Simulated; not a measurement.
# CH3AlClN at 11 levels of theory: results, times and hardware

CH3AlClN has 7 atoms, and is taken here as neutral and with spin multiplicity 1. A run at the CCSD(T)/def2-TZVPP level (188 basis functions) needed 15 s, on 8 threads of an Arm Neoverse V1. Every run below took under a minute.

Neighbour distances: Al–Cl 2.06 Å, Al–N 1.62 Å, C–N 1.41 Å, C–H 1.10 Å. The geometry need not be a minimum. Single points, run with an electronic-structure code. Each run used 8 threads of an Arm Neoverse V1.

| Method | Basis | Energy (hartree) | Correlation energy (hartree) | HOMO–LUMO gap (eV) | Wall time | Notes |
| --- | --- | --- | --- | --- | --- | --- |
| BLYP-D4 | def2-TZVPP (188 functions) | −797.34593 | – | – | 0.80 s |  |
| PBE-D4 | def2-TZVPP (188 functions) | −796.92602 | – | – | 0.80 s |  |
| B97M-V | def2-TZVPP (188 functions) | −797.17488 | – | – | 2.9 s |  |
| r²SCAN-D4 | def2-TZVPP (188 functions) | −797.25235 | – | – | 1.6 s |  |
| B3LYP-D4 | def2-TZVPP (188 functions) | −797.41087 | – | – | 0.91 s |  |
| PBE0-D4 | def2-TZVPP (188 functions) | −796.98577 | – | 3.92 | 1.0 s |  |
| ωB97M-V | def2-TZVPP (188 functions) | −797.28302 | – | – | 3.1 s |  |
| B2PLYP | def2-TZVPP (188 functions) | −797.04204 | – | – | 2.3 s | 12 frozen orbitals |
| MP2 | def2-QZVPP (344 functions) | −796.26082 | −0.69560 | – | 5.5 s | 12 frozen orbitals |
| RPA@PBE | def2-TZVPP (188 functions) | −796.54163 | −1.04859 | – | 2.1 s | 12 frozen orbitals |
| CCSD(T) | def2-TZVPP (188 functions) | −796.24460 | −0.70346 | – | 15 s | 12 frozen orbitals |

At the same numerical settings on the same kind of machine, B2PLYP/def2-TZVPP took about 0.79 times as long as B97M-V/def2-TZVPP, RPA@PBE/def2-TZVPP about 0.72 times and CCSD(T)/def2-TZVPP about 5.3 times. A ratio under one can come from fewer iterations or a quieter host. No ratio to B97M-V/def2-TZVPP is drawn for B3LYP-D4/def2-TZVPP or MP2/def2-QZVPP, because of different settings or a very short run.

The CCSD(T)/def2-TZVPP run was launched with `dft run in.yaml --threads 8 --pin off --events-out ev --progress --plain --max-ram 19148MiB`.

Each time is the wall time of a single run on a shared host, where other jobs can slow it. The program was a development build of December 2026, and later builds may differ in speed. Unless noted, its times include a search for a lower state from other starts. Results belong to these settings; their convergence is not shown here.
